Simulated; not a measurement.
What r²SCAN and CCSD(T) cost for C3H7FSn

C3H7FSn (SMILES CC[CH2][Sn][F]) has 12 atoms, and is taken here as neutral and with spin multiplicity 1. A run at the CCSD(T)/def2-SVP level (117 basis functions) took 28 s, on 2 threads of an Arm Neoverse V1. Every run below took under a minute.

Neighbour distances: Sn–F 1.97 Å, Sn–C 2.21 Å, C–C 1.52 Å, C–H 1.10 to 1.11 Å. Single points, computed with an electronic-structure code. Settings: core potential. Each one ran with 2 threads of an Arm Neoverse V1.

Method   Basis                       Energy (hartree)  Correlation energy (hartree)  HOMO–LUMO gap (eV)  Dipole (D)  Wall time  Notes
PBE0     def2-SVPD (171 functions)   −432.31655        –                             3.88                2.78        7.8 s      also forces
MP2      def2-TZVPP (272 functions)  −431.67805        −1.09283                      –                   –           11 s       8 frozen orbitals
CCSD(T)  def2-SVP (117 functions)    −431.10961        −0.78991                      –                   –           28 s       8 frozen orbitals

No ratio to PBE0/def2-SVPD is drawn for MP2/def2-TZVPP or CCSD(T)/def2-SVP, since the runs differ in settings.

Another geometry was used too. Neighbour distances: Sn–F 2.06 Å, Sn–C 2.29 Å, C–C 1.52 to 1.53 Å, C–H 1.09 to 1.10 Å. Single point, run with an electronic-structure code. Settings: def2-SVP (117 functions); no search from other starts; core potential. r²SCAN-D4 took 2.5 s on 2 threads of an Arm Neoverse V1. Result: energy −432.48580 hartree, HOMO–LUMO gap 2.35 eV.

The CCSD(T)/def2-SVP run was launched with:
    dft run input.yaml --threads 2 --pin off --max-ram 5220MiB --events-out events.jsonl --progress --plain --runs-dir runs

Each time is the wall time of a single run on a shared host, where other jobs can slow it. The times of the program are those of a development build of December 2026. Unless noted, its times include a search for a lower state from other starts. The results hold for the settings shown, and need not be converged.
